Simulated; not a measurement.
C4H6OS: results and run times by method

C4H6OS has 12 atoms, and is taken here with a charge of +1 and with spin multiplicity 2. A run at the B97/STO-3G level (40 basis functions) took 2.9 s, on 4 threads of an Intel Xeon Platinum 8259CL (Cascade Lake).

Neighbour distances include: C–S 1.70 to 1.82 Å, C–O 1.32 Å, C–C 1.28 to 1.44 Å, O–H 0.92 Å. The geometry need not be a minimum. Single point, run with an electronic-structure code. Settings: STO-3G (40 functions); unrestricted. B97 took 2.9 s on 4 threads of an Intel Xeon Platinum 8259CL (Cascade Lake). Result: energy −621.67752 hartree.

Another geometry was used too. Neighbour distances include: C–S 1.71 to 2.08 Å, C–O 1.61 Å, C–C 1.34 to 1.65 Å, O–H 1.11 Å. No bond of normal length joins C4H5OS and H, which come within 1.41 Å. The geometry need not be a minimum. Single point, computed with an electronic-structure code. Settings: def2-TZVPP (281 functions); restricted open-shell; no search from other starts. PBE took 3.3 s on 4 threads of an Intel Xeon Platinum 8259CL (Cascade Lake). Result: energy −628.39791 hartree.

The B97/STO-3G run was launched with:
    dft run in.yaml --threads 4 --pin off --events-out ev --progress --plain --max-ram 10444MiB

Times are wall-clock times, each measured once on a shared host, where other jobs can slow it. The times of the program are those of a development build of December 2026. Unless noted, its times include a search for a lower state from other starts. The results hold for the settings shown, and need not be converged.
